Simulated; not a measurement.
# How long does CCSD(T) take for CHClFSi?

CHClFSi (SMILES F[Si-]=CCl) has 5 atoms, and is taken here with a charge of −1 and with spin multiplicity 1. A run at the CCSD(T)/def2-SVPD level (102 basis functions) needed 21 s, on 1 thread of an Intel Xeon at 2.5 GHz (Skylake/Cascade Lake).

Neighbour distances: C–Cl 1.82 Å, Si–F 1.72 Å, Si–C 1.77 Å, C–H 1.10 Å. Single points, run with an electronic-structure code. Each run used 1 thread of an Intel Xeon at 2.5 GHz (Skylake/Cascade Lake).
- PBE0 (def2-TZVPD, 175 functions; also forces): 12 s; energy −887.96354 hartree, HOMO–LUMO gap 4.48 eV
- MP2 (def2-TZVPPD, 193 functions; 12 frozen orbitals): 17 s; energy −887.15404 hartree, correlation energy −0.73000 hartree
- CCSD(T) (def2-SVPD, 102 functions; 12 frozen orbitals): 21 s; energy −886.64524 hartree, correlation energy −0.63789 hartree

No ratio to PBE0/def2-TZVPD is drawn for MP2/def2-TZVPPD or CCSD(T)/def2-SVPD, since the runs differ in settings.

Another geometry was used too. Neighbour distances: C–Cl 1.80 Å, Si–F 1.77 Å, Si–C 1.78 Å, C–H 1.09 Å. Single point, computed with an electronic-structure code. Settings: def2-SVPD (102 functions); no search from other starts. r²SCAN-D4 took 4.5 s on 1 thread of an Intel Xeon at 2.5 GHz (Skylake/Cascade Lake). Result: energy −887.84468 hartree.

The CCSD(T)/def2-SVPD run was launched with `dft run input.yaml --threads 1 --pin off --max-ram 2610MiB --events-out events.jsonl --progress --plain --runs-dir runs`.

Each time is the wall time of a single run on a host shared with other jobs, which makes it rough. The program was a development build of December 2026, and later builds may differ in speed. Unless noted, its times include a search for a lower state from other starts. The results hold for the settings shown, and need not be converged.
